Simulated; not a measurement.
# What r²SCANh and PBE0 cost for C2H10N3Y

C2H10N3Y has 16 atoms, and is taken here with a charge of −1 and with spin multiplicity 2. A run at the PBE0/def2-SVPD level (214 basis functions) needed 11 s, on 2 threads of an Arm Neoverse V2. Every run below took under five minutes.

Neighbour distances include: Y–N 2.15 to 2.16 Å, Y–C 3.18 to 3.19 Å, C–N 1.44 Å, N–H 1.02 Å. Single point, computed with an electronic-structure code. Settings: def2-SVPD (214 functions); unrestricted; no search from other starts; core potential. PBE0 took 11 s on 2 threads of an Arm Neoverse V2. Result: energy −284.42817 hartree.

Another geometry was used too. Neighbour distances include: Y–N 2.14 to 2.16 Å, Y–C 3.13 to 3.14 Å, C–N 1.37 to 1.42 Å, N–H 1.00 to 1.04 Å. The geometry need not be a minimum. Single point with forces, computed with an electronic-structure code. Settings: ANO-RCC-VTZP (358 functions); unrestricted. r²SCANh took 2.1 min on 4 threads of an Arm Neoverse V2. Result: energy −3631.60133 hartree.

The PBE0/def2-SVPD run was launched with `dft run input.yaml --threads 2 --pin off --max-ram 6090MiB --events-out events.jsonl --progress --plain --runs-dir runs`.

Each time is the wall time of a single run on a shared host, where other jobs can slow it. The times of the program are those of a development build of December 2026. Unless noted, its times include a search for a lower state from other starts. The results hold for the settings shown, and need not be converged.
